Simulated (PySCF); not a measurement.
# C6H5BS2: results and run times by method

C6H5BS2 (SMILES Bc1cc2sccc2s1) has 14 atoms, and is taken here as neutral and with spin multiplicity 1. A TDDFT calculation at the PBE0/def2-SVPD level (234 basis functions) took 51 s in PySCF, on 1 thread of an Intel Xeon Platinum 8488C (Sapphire Rapids).

Neighbour distances include: C–S 1.72 to 1.77 Å, C–C 1.36 to 1.41 Å, B–C 1.52 Å, C–H 1.07 Å. TDDFT calculations with polarisability, computed with PySCF 2.14.0 (with in-house routines). Settings: density fitting.

| Method | Basis | Lowest singlet excitation (eV) | HOMO–LUMO gap (eV) | Wall time | Hardware | Notes |
| --- | --- | --- | --- | --- | --- | --- |
| LDA | 6-31G* (144 functions) | 3.36 | 2.84 | 24 s | 1 thread, Arm Neoverse V1 | 6 singlets and 5 triplets |
| B97-2 | def2-SVPD (234 functions) | 3.84 | 4.28 | 41 s | 1 thread, Intel Xeon Platinum 8488C (Sapphire Rapids) | 1 singlet and 5 triplets |
| PBE0 | def2-SVPD (234 functions) | 3.86 | 4.50 | 51 s | 1 thread, Intel Xeon Platinum 8488C (Sapphire Rapids) | 6 singlets and 2 triplets |

No ratio to LDA/6-31G* is drawn for B97-2/def2-SVPD or PBE0/def2-SVPD, since the runs differ in hardware and settings.

Times are wall-clock times, each measured once on a shared host, where other jobs can slow it. Results belong to these settings; their convergence is not shown here.
